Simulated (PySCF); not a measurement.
# How long does r²SCAN take for YNH6?

YNH6 has 8 atoms, and is taken here as neutral and with spin multiplicity 1. A run at the r²SCAN level (75 basis functions) needed 12 s in PySCF, on 2 threads of an Intel Xeon at 2.5 GHz (Skylake/Cascade Lake), building on an earlier run. Every run below took under a minute.

Neighbour distances: Y–N 2.45 Å, Y–H 2.01 Å, N–H 1.02 Å. Single points with forces, computed with PySCF 2.14.0. Settings: Y def2-SVP with ECP28, H def2-SVP, N def2-SVP (75 functions); density fitting; started from an earlier run. Hardware for each run: 2 threads of an Intel Xeon at 2.5 GHz (Skylake/Cascade Lake).
- TPSS: 13 s; energy −96.60538 hartree, HOMO–LUMO gap 4.13 eV, dipole 5.72 D
- r²SCAN: 12 s; energy −96.56820 hartree, HOMO–LUMO gap 4.30 eV, dipole 5.71 D

No cost ratio is given, because of a start from an earlier run.

The r²SCAN run was launched with `OMP_NUM_THREADS=2 python run.py`.

Each time is the wall time of a single run on a host shared with other jobs, which makes it rough. The results hold for the settings shown, and need not be converged.
